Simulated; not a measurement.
# What r²SCAN and CCSD(T) cost for GeH3O2I

GeH3O2I (SMILES [OH][GeH]([OH])[I]) has 7 atoms, and is taken here as neutral and with spin multiplicity 1. A run at the CCSD(T)/def2-SVP level (101 basis functions) took 21 s, on 2 threads of an Intel Xeon at 2.5 GHz (Skylake/Cascade Lake). Every run below took under a minute.

Neighbour distances: Ge–I 2.50 Å, Ge–O 1.77 Å, Ge–H 1.53 Å, O–H 0.96 to 0.97 Å. Single points, run with an electronic-structure code. Settings: core potential. Each run used 2 threads of an Intel Xeon at 2.5 GHz (Skylake/Cascade Lake).
- PBE0 (def2-TZVPD, 220 functions; also forces): 17 s; energy −2526.72126 hartree, HOMO–LUMO gap 6.82 eV, dipole 1.28 D
- MP2 (def2-TZVPP, 202 functions; 15 frozen orbitals): 11 s; energy −2524.90342 hartree, correlation energy −1.23214 hartree
- CCSD(T) (def2-SVP, 101 functions; 15 frozen orbitals): 21 s; energy −2523.94866 hartree, correlation energy −0.75372 hartree

No ratio to PBE0/def2-TZVPD is drawn for MP2/def2-TZVPP or CCSD(T)/def2-SVP, since the runs differ in settings.

Another geometry was used too. Neighbour distances: Ge–I 2.48 Å, Ge–O 1.73 to 1.74 Å, Ge–H 1.49 Å, O–H 0.95 to 0.96 Å. Single point, run with an electronic-structure code. Settings: def2-SVP (101 functions); no search from other starts; core potential. r²SCAN-D4 took 4.2 s on 2 threads of an Intel Xeon at 2.5 GHz (Skylake/Cascade Lake). Result: energy −2526.69639 hartree.

The CCSD(T)/def2-SVP run was launched with `dft run input.yaml --threads 2 --pin off --max-ram 4350MiB --events-out events.jsonl --progress --plain --runs-dir runs`.

Each time is the wall time of a single run on a shared host, where other jobs can slow it. The times of the program are those of a development build of December 2026. Unless noted, its times include a search for a lower state from other starts. Results belong to these settings; their convergence is not shown here.
